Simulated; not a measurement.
# C6H5ClS: results and run times by method

C6H5ClS (SMILES C=Cc1cc(Cl)cs1) has 13 atoms, and is taken here as neutral and with spin multiplicity 1. A run at the CCSD(T)/def2-SVP level (145 basis functions) took 60 s, on 2 threads of an Arm Neoverse V2. Every run below took under five minutes.

Neighbour distances: C–Cl 1.74 Å, C–S 1.73 to 1.75 Å, C–C 1.34 to 1.45 Å, C–H 1.09 to 1.10 Å. Single points, run with an electronic-structure code. Hardware for each run: 2 threads of an Arm Neoverse V2.

| Method | Basis | Energy (hartree) | Correlation energy (hartree) | Wall time | Notes |
| --- | --- | --- | --- | --- | --- |
| MP2 | def2-TZVPP (340 functions) | −1088.52960 | −1.31468 | 24 s | 16 frozen orbitals |
| CCSD(T) | def2-SVP (145 functions) | −1087.81434 | −1.15320 | 60 s | 16 frozen orbitals |

No cost ratio is given, since the runs differ in settings.

Another geometry was used too. Neighbour distances: C–Cl 1.72 Å, C–S 1.71 to 1.74 Å, C–C 1.33 to 1.44 Å, C–H 1.07 to 1.08 Å. Single point, computed with an electronic-structure code. Settings: def2-SVP (145 functions); no search from other starts. r²SCAN-D4 took 4.2 s on 2 threads of an Arm Neoverse V2. Result: energy −1089.38041 hartree, HOMO–LUMO gap 3.51 eV.

The CCSD(T)/def2-SVP run was launched with `dft run input.yaml --threads 2 --pin off --max-ram 5220MiB --events-out events.jsonl --progress --plain --runs-dir runs`.

Each time is the wall time of a single run on a shared host, where other jobs can slow it. The times of the program are those of a development build of December 2026. Unless noted, its times include a search for a lower state from other starts. The results hold for the settings shown, and need not be converged.
